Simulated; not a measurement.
What HF and r²SCAN cost for C2H11BN2Si

C2H11BN2Si (SMILES BNC[SiH](C)N) has 17 atoms, and is taken here as neutral and with spin multiplicity 1. A run at the r²SCAN-D4/def2-SVP level (143 basis functions) finished in 0.94 s, on 4 threads of an Intel Xeon 6975P-C (Granite Rapids). Every run below took under ten seconds.

Neighbour distances include: Si–N 1.72 Å, Si–C 1.90 to 1.91 Å, C–N 1.45 Å, B–N 1.37 Å. Single points, run with an electronic-structure code. Each run used 4 threads of an Intel Xeon 6975P-C (Granite Rapids).

Method     Basis                     Energy (hartree)  Wall time  Notes
r²SCAN-D4  def2-SVP (143 functions)  −506.32985        0.94 s     no search from other starts
HF         STO-3G (45 functions)     −498.75447        0.12 s

No cost ratio is given, since the runs differ in settings.

The r²SCAN-D4/def2-SVP run was launched with:
    dft run input.yaml --threads 4 --pin off --max-ram 7830MiB --events-out events.jsonl --progress --plain --runs-dir runs

Each time is the wall time of a single run on a host shared with other jobs, which makes it rough. The times of the program are those of a development build of December 2026. Unless noted, its times include a search for a lower state from other starts. Results belong to these settings; their convergence is not shown here.
